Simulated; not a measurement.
Timings for LiAg3: PBE and r²SCAN

The system is a crystal of composition LiAg3. A relaxation of cell and atoms at the r²SCAN level (8 atoms, 12×12×8 k mesh) took 8.9 min, on 1 thread of an Arm Neoverse V1.

Starting cell: 8 atoms, space group P6_3/mmc, edges of 5.741, 5.741 and 4.658 Å, angles of 90°, 90° and 120°, 16.62 Å³ per atom. Relaxations of cell and atoms, run with an electronic-structure code. Settings: a 12×12×8 k mesh; no spin polarisation. Hardware for each run: 1 thread of an Arm Neoverse V1.

Method  Basis        Relaxed volume (Å³/atom)  Gap (eV)  Wall time
PBE     PAW, 420 eV  17.10                     none      4.7 min
r²SCAN  PAW, 500 eV  16.56                     none      8.9 min

No cost ratio is given, since the runs differ in settings.

The r²SCAN run was launched with:
    dft run input.yaml --threads 1 --pin off --max-ram 2560MiB --backend cpu --events-out ev --progress --plain --runs-dir out

Times are wall-clock times, each measured once on a host shared with other jobs, which makes it rough. The program was a development build of December 2026, and later builds may differ in speed. The results hold for the settings shown, and need not be converged.
